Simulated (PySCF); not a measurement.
# How long does PBE0 take for C3H6BFOS2?

C3H6BFOS2 (SMILES COC1SBSC1F) has 14 atoms, and is taken here as neutral and with spin multiplicity 1. A TDDFT calculation at the PBE0/def2-SVPD level (228 basis functions) finished in 2.7 min in PySCF, on 1 thread of an Intel Xeon at 2.5 GHz.

Neighbour distances include: C–S 1.85 to 1.87 Å, B–S 1.77 to 1.78 Å, C–F 1.35 Å, C–O 1.38 to 1.41 Å. TDDFT calculations with polarisability, run with PySCF 2.14.0 (with in-house routines). Settings: density fitting. Each run used 1 thread of an Intel Xeon at 2.5 GHz.
- revPBE (3-21G, 92 functions; 6 singlets; Tamm–Dancoff): 74 s; lowest singlet excitation 4.66 eV, HOMO–LUMO gap 4.52 eV
- PBE0 (def2-SVPD, 228 functions; 6 singlets and 2 triplets): 2.7 min; lowest singlet excitation 5.29 eV, HOMO–LUMO gap 6.30 eV

No cost ratio is given, since the runs differ in settings. A busy host probably lengthened the runs of revPBE/3-21G and PBE0/def2-SVPD.

Each time is the wall time of a single run on a shared host, where other jobs can slow it. Results belong to these settings; their convergence is not shown here.
